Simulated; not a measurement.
# Timings for TiIn31O48: r²SCAN and HSE06

The system is a supercell of composition TiIn31O48 with a charge of −1 per cell. A run at the HSE06 level (80 atoms, 1×1×1 shifted k mesh) took 43 s, on one NVIDIA H100 GPU and 4 threads of an AMD EPYC 7R13 (Zen 3). Every run below took under a minute.

Cell: 80 atoms, edges of 10.161 Å, angles of 90°, 13.12 Å³ per atom. Single points with forces, populations and analysis of states, computed with an electronic-structure code. Settings: a 1×1×1 shifted k mesh; no spin polarisation; symmetry off. Each one ran with one NVIDIA H100 GPU and 4 threads of an AMD EPYC 7R13 (Zen 3).

| Method | Basis | Gap (eV) | Largest force (eV/Å) | Wall time | Notes |
| --- | --- | --- | --- | --- | --- |
| r²SCAN | PAW, 500 eV | 0.87 | 0.132 | 8.1 s | also fields on a grid |
| HSE06 | PAW, 420 eV | 1.32 | 0.103 | 43 s |  |

No ratio is drawn from the two times, since the runs differ in settings. At one k point in this cell, the results of HSE06 may be off.

The HSE06 run was launched with `dft run in.yaml --threads 4 --pin off --max-ram 42750MiB --runs-dir r --events-out ev --progress --plain --backend cuda --devices 0, --max-vram 37GiB`.

Each time is the wall time of a single run on a host shared with other jobs, which makes it rough. Other jobs may have used the GPU too. The program was a development build of December 2026, and later builds may differ in speed. Gaps lie between the cell's highest filled and lowest empty level on the k mesh. The results hold for the settings shown, and need not be converged.
